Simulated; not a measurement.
# Timings for Sn24NO47: PBEsol and HSE06

The system is a supercell of composition Sn24NO47 with a charge of −1 per cell. A run at the HSE06 level (72 atoms, 1×1×1 shifted k mesh) finished in 19 s, on one NVIDIA GB200 GPU and 8 threads of an Arm Neoverse V2. Every run below took under a minute.

Cell: 72 atoms, edges of 9.538, 9.538 and 9.636 Å, angles of 90°, 12.18 Å³ per atom. Single point with forces, populations and analysis of states, run with an electronic-structure code. Settings: plane waves to 420 eV with PAW; a 1×1×1 shifted k mesh; no spin polarisation; symmetry off. HSE06 took 19 s on one NVIDIA GB200 GPU and 8 threads of an Arm Neoverse V2. Result: gap 2.51 eV, largest force 0.165 eV/Å.

Starting cell: 72 atoms, edges of 9.538, 9.538 and 9.636 Å, angles of 90°, 12.18 Å³ per atom. Its atoms' positions may differ from those above. Relaxation of the atoms, computed with an electronic-structure code. Further output: populations. Settings: plane waves to 420 eV with PAW; a 1×1×1 shifted k mesh; no spin polarisation; symmetry off. PBEsol took 5.2 s on one NVIDIA GB200 GPU and 8 threads of an Arm Neoverse V2. Result: gap 1.17 eV.

The HSE06 run was launched with `dft run in.yaml --threads 8 --pin off --max-ram 118750MiB --runs-dir r --events-out ev --progress --plain --backend cuda --devices 0, --max-vram 170GiB`.

Times are wall-clock times, each measured once on a shared host, where other jobs can slow it. Other jobs may have used the GPU too. The program was a development build of December 2026, and later builds may differ in speed. Gaps lie between the cell's highest filled and lowest empty level on the k mesh. Results belong to these settings; their convergence is not shown here.
